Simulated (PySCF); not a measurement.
# Timings for C2O2P5Ta: M06-L, B3LYP and more

C2O2P5Ta has 10 atoms, and is taken here with a charge of +2 and with spin multiplicity 1. A run at the B3LYP level (178 basis functions) needed 12 s in PySCF, on 4 threads of an Arm Neoverse V1, building on an earlier run. Every run below took under a minute.

Neighbour distances: Ta–P 2.36 to 2.73 Å, Ta–C 2.35 Å, P–P 2.06 to 2.32 Å, C–O 1.12 Å. Single points with forces, computed with PySCF 2.14.0. Settings: Ta def2-SVP with ECP60, P def2-SVP, C def2-SVP, O def2-SVP (178 functions); density fitting; started from an earlier run. Each one ran with 4 threads of an Arm Neoverse V1.
- M06-L: 16 s; energy −1989.16231 hartree, HOMO–LUMO gap 2.03 eV
- B3LYP: 12 s; energy −1989.22590 hartree, HOMO–LUMO gap 3.07 eV
- CAM-B3LYP: 19 s; energy −1988.98615 hartree, HOMO–LUMO gap 5.43 eV
- PBE0: 12 s; energy −1988.23595 hartree, HOMO–LUMO gap 3.39 eV

No ratio to M06-L is drawn for B3LYP, CAM-B3LYP or PBE0, because of a start from an earlier run.

The B3LYP run was launched with `OMP_NUM_THREADS=4 python run.py`.

Each time is the wall time of a single run on a host shared with other jobs, which makes it rough. The results hold for the settings shown, and need not be converged.
